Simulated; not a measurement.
# RbK at 2 levels of theory: results, times and hardware

The system is a crystal of composition RbK. A run at the r²SCAN level (4 atoms, 12×12×4 k mesh) took 27 s, on 1 thread of an Intel Xeon Platinum 8488C (Sapphire Rapids).

Cell: 4 atoms, space group P6_3/mmc, edges of 4.901, 4.901 and 15.829 Å, angles of 90°, 90° and 120°, 82.33 Å³ per atom. Single points with forces and stress, computed with an electronic-structure code. Settings: a 12×12×4 k mesh; no spin polarisation. Each run used 1 thread of an Intel Xeon Platinum 8488C (Sapphire Rapids).
- PBE (plane waves to 420 eV with PAW; also bands on a path, DOS, Bader charges, populations and fields on a grid): 64 s; no gap, pressure 0.0 GPa
- r²SCAN (plane waves to 500 eV with PAW): 27 s; no gap, pressure 0.1 GPa

No cost ratio is given, since the runs differ in settings.

The r²SCAN run was launched with `dft run input.yaml --threads 1 --pin off --max-ram 2560MiB --backend cpu --events-out ev --progress --plain --runs-dir out`.

Times are wall-clock times, each measured once on a shared host, where other jobs can slow it. The program was a development build of December 2026, and later builds may differ in speed. Results belong to these settings; their convergence is not shown here.
